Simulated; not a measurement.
Timings for C4H10N2O: HF and r²SCAN

C4H10N2O (SMILES NC1(N)CCOC1) has 17 atoms, and is taken here as neutral and with spin multiplicity 1. A run at the r²SCAN-D4/def2-SVP level (148 basis functions) needed 3.9 s, on 2 threads of an Arm Neoverse V2.

Neighbour distances include: C–O 1.41 Å, C–N 1.45 Å, C–C 1.53 to 1.56 Å, N–H 1.01 Å. Single points, run with an electronic-structure code. Hardware for each run: 2 threads of an Arm Neoverse V2.

Method     Basis                     Energy (hartree)  HOMO–LUMO gap (eV)  Wall time  Notes
r²SCAN-D4  def2-SVP (148 functions)  −342.70271        6.55                3.9 s      no search from other starts
HF         STO-3G (45 functions)     −336.77328        –                   0.28 s

No cost ratio is given, since the runs differ in settings.

The r²SCAN-D4/def2-SVP run was launched with:
    dft run input.yaml --threads 2 --pin off --max-ram 5220MiB --events-out events.jsonl --progress --plain --runs-dir runs

Times are wall-clock times, each measured once on a shared host, where other jobs can slow it. The program was a development build of December 2026, and later builds may differ in speed. Unless noted, its times include a search for a lower state from other starts. The results hold for the settings shown, and need not be converged.
